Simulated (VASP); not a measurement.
# Li26SrF27 at 2 levels of theory: results, times and hardware

The system is a supercell of composition Li26SrF27 with a charge of +1 per cell. A run at the r²SCAN level (54 atoms, 3×3×3 k mesh) needed 5.1 min in VASP, on one NVIDIA H100 GPU and 4 MPI ranks on an AMD EPYC 7R13 (Zen 3).

Cell: 54 atoms, edges of 8.545 Å, angles of 60°, 8.17 Å³ per atom. Single points with forces and stress, run with VASP 6.6.1. Settings: a 3×3×3 k mesh; no spin polarisation.

| Method | Basis | Largest force (eV/Å) | Wall time | Hardware | Notes |
| --- | --- | --- | --- | --- | --- |
| PBE | PAW (F, Li_sv, Sr_sv), 520 eV | 0.083 | 17 min | 1 MPI rank, virtual AMD Turin |  |
| r²SCAN | PAW (F, Li_sv, Sr_sv), 720 eV | 0.136 | 5.1 min | 1 × NVIDIA H100 + 4 MPI ranks, AMD EPYC 7R13 (Zen 3) | also field gradients |

No ratio is drawn from the two times, since the runs differ in hardware and settings. The time of r²SCAN includes a first step with PBE, which took 1.7 min. A busy host probably lengthened the run of PBE.

Each step of the r²SCAN run was launched with `mpirun -np 4 vasp_std > vasp.out`.

Each time is the wall time of a single run on a host shared with other jobs, which makes it rough. Other jobs may have used the GPU too. The results hold for the settings shown, and need not be converged.
